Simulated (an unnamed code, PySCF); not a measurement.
# C4H9BClN at 3 levels of theory: results, times and hardware

C4H9BClN (SMILES CC#[N+][BH-](Cl)CC) has 16 atoms, and is taken here as neutral and with spin multiplicity 1. An NMR calculation at the PBE0/pcSseg-1 level (171 basis functions) finished in PySCF, on 1 thread of an Intel Xeon 6975P-C (Granite Rapids).

Neighbour distances include: B–Cl 1.87 Å, C–N 1.15 Å, C–C 1.42 to 1.53 Å, B–N 1.48 Å. Single points, computed with the unnamed code. Hardware for each run: 4 threads of an Arm Neoverse V1.

| Method | Basis | Energy (hartree) | Wall time | Notes |
| --- | --- | --- | --- | --- |
| r²SCAN-D4 | def2-SVP (147 functions) | −697.18067 | 2.0 s | no search from other starts |
| HF | STO-3G (48 functions) | −687.59441 | 0.18 s |  |

No cost ratio is given, since the runs differ in settings.

Another geometry was used too. Neighbour distances include: B–Cl 1.89 Å, C–N 1.15 Å, C–C 1.45 to 1.52 Å, B–N 1.46 Å. The geometry need not be a minimum. NMR calculation, run with PySCF 2.14.0 (with in-house routines). Settings: pcSseg-1 (171 functions); density fitting; PBE0. Result: mean C shielding 141.3 ppm, mean H shielding 29.61 ppm, HOMO–LUMO gap 5.78 eV.

The r²SCAN-D4/def2-SVP run was launched with `dft run input.yaml --threads 4 --pin off --max-ram 7830MiB --events-out events.jsonl --progress --plain --runs-dir runs`.

Times are wall-clock times, each measured once on a host shared with other jobs, which makes it rough. The unnamed code was a development build of December 2026, and later builds may differ in speed. Unless noted, its times include a search for a lower state from other starts. Results belong to these settings; their convergence is not shown here.
